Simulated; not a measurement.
# PtP2H2F6 at 8 levels of theory: results, times and hardware

PtP2H2F6 has 11 atoms, and is taken here as neutral and with spin multiplicity 1. A run at the RPA@PBE/def2-TZVP level (312 basis functions) took 11 s, on 4 threads of an Intel Xeon Platinum 8488C (Sapphire Rapids), building on an earlier run. Every run below took under a minute.

Neighbour distances: Pt–P 2.26 Å, P–F 1.60 Å, Pt–H 1.62 Å. Single points, computed with an electronic-structure code. Settings: def2-TZVP (312 functions); no search from other starts; core potential; started from an earlier run. Each run used 4 threads of an Intel Xeon Platinum 8488C (Sapphire Rapids).

| Method | Energy (hartree) | Correlation energy (hartree) | HOMO–LUMO gap (eV) | Dipole (D) | Wall time | Notes |
| --- | --- | --- | --- | --- | --- | --- |
| LDA | −1396.48715 | – | 3.77 | – | 1.6 s |  |
| PBE-D4 | −1402.11448 | – | 3.82 | 0.81 | 3.3 s | also forces |
| r²SCAN-D4 | −1402.69699 | – | 4.21 | – | 4.7 s |  |
| HF | −1398.23565 | – | 11.70 | – | 4.7 s |  |
| LC-ωPBE | −1402.40573 | – | 10.53 | – | 3.9 s |  |
| PBE0-D4 | −1402.09183 | – | 5.85 | – | 6.0 s |  |
| MP2 | −1400.56658 | −2.33093 | – | – | 7.5 s | 16 frozen orbitals |
| RPA@PBE | −1401.43711 | −3.35600 | – | – | 11 s | 16 frozen orbitals |

No ratio to PBE-D4 is drawn for the higher levels, since the runs differ in settings.

The RPA@PBE run was launched with `dft run in.yaml --threads 4 --pin off --events-out ev --progress --plain --max-ram 4787MiB`.

Times are wall-clock times, each measured once on a host shared with other jobs, which makes it rough. The times of the program are those of a development build of December 2026. Results belong to these settings; their convergence is not shown here.
